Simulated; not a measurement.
K2Cl: results and run times by method

The system is a crystal of composition K2Cl. A run at the r²SCAN level (6 atoms, 8×8×8 k mesh) took 2.7 min, on 1 thread of an AMD EPYC 7B13 (Zen 3).

Cell: 6 atoms, space group I4/mcm, edges of 6.824 Å, angles of 109.1°, 109.1° and 110.2°, 40.76 Å³ per atom. Single points with forces, stress, bands on a path, DOS, Bader charges, populations and fields on a grid, computed with an electronic-structure code. Settings: an 8×8×8 k mesh; no spin polarisation. Hardware for each run: 1 thread of an AMD EPYC 7B13 (Zen 3).

Method  Basis        Gap (eV)  Pressure (GPa)  Largest force (eV/Å)  Wall time
PBE     PAW, 420 eV  none      0.0             0.002                 1.9 min
r²SCAN  PAW, 500 eV  none      −0.4            0.040                 2.7 min

No cost ratio is given, since the runs differ in settings.

The r²SCAN run was launched with:
    dft run input.yaml --threads 1 --pin off --max-ram 2560MiB --backend cpu --events-out ev --progress --plain --runs-dir out

Times are wall-clock times, each measured once on a host shared with other jobs, which makes it rough. The times of the program are those of a development build of December 2026. Results belong to these settings; their convergence is not shown here.
